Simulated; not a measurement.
# Timings for C4H3F7: PBE, CCSD(T) and more

C4H3F7 has 14 atoms, and is taken here with a charge of +1 and with spin multiplicity 2. A run at the CCSD(T)/def2-TZVPP level (383 basis functions) needed 4.6 min, on one NVIDIA H100 GPU and 4 threads of an AMD EPYC 7R13 (Zen 3). Every run below took under five minutes.

Neighbour distances: C–F 1.33 to 1.36 Å, C–C 1.51 to 1.55 Å, C–H 1.09 Å. Single points, computed with an electronic-structure code. Settings: unrestricted. Each run used one NVIDIA H100 GPU and 4 threads of an AMD EPYC 7R13 (Zen 3).

| Method | Basis | Energy (hartree) | Correlation energy (hartree) | Wall time | Notes |
| --- | --- | --- | --- | --- | --- |
| PBE-D4 | def2-TZVPP (383 functions) | −852.26324 | – | 5.5 s |  |
| r²SCAN-D4 | def2-TZVPP (383 functions) | −852.72504 | – | 6.5 s |  |
| B3LYP-D4 | def2-TZVPP (383 functions) | −853.07584 | – | 4.8 s |  |
| PBE0-D4 | def2-TZVPP (383 functions) | −852.23440 | – | 3.6 s |  |
| ωB97M-V | def2-TZVPP (383 functions) | −852.83920 | – | 13 s |  |
| B2PLYP | def2-TZVPP (383 functions) | −852.54987 | – | 18 s | 11 frozen orbitals |
| MP2 | def2-QZVPP (717 functions) | −851.80729 | −2.58396 | 17 s | 11 frozen orbitals |
| CCSD(T) | def2-TZVPP (383 functions) | −851.66714 | −2.48024 | 4.6 min | 11 frozen orbitals |

No ratio to PBE-D4/def2-TZVPP is drawn for the higher levels, because of different settings or searches for a lower state.

The CCSD(T)/def2-TZVPP run was launched with `dft run in.yaml --threads 4 --pin off --events-out ev --progress --plain --max-ram 63488MiB --backend cuda --devices 0, --max-vram 37GiB`.

Each time is the wall time of a single run on a shared host, where other jobs can slow it. Other jobs may have used the GPU too. The times of the program are those of a development build of December 2026. Unless noted, its times include a search for a lower state from other starts. Results belong to these settings; their convergence is not shown here.
